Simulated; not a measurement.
# RbInH3 at 2 levels of theory: results, times and hardware

The system is a crystal of composition RbInH3. A run at the r²SCAN level (10 atoms, 8×8×8 k mesh) took 67 s, on 2 threads of an Arm Neoverse N1.

Cell: 10 atoms, space group Fm-3m, edges of 6.257 Å, angles of 60°, 17.33 Å³ per atom. Single points with forces, stress, Bader charges and fields on a grid, computed with an electronic-structure code. Settings: plane waves to 500 eV with PAW; an 8×8×8 k mesh; no spin polarisation. Each run used 2 threads of an Arm Neoverse N1.
- PBE: 58 s; no gap, pressure −0.1 GPa, largest force 0.111 eV/Å
- r²SCAN: 67 s; no gap, pressure −1.1 GPa, largest force 0.056 eV/Å

No cost ratio is given, since the runs differ in settings.

The r²SCAN run was launched with `dft run input.yaml --threads 2 --pin off --max-ram 4096MiB --backend cpu --events-out ev --progress --plain --runs-dir out`.

Times are wall-clock times, each measured once on a host shared with other jobs, which makes it rough. The program was a development build of December 2026, and later builds may differ in speed. The results hold for the settings shown, and need not be converged.
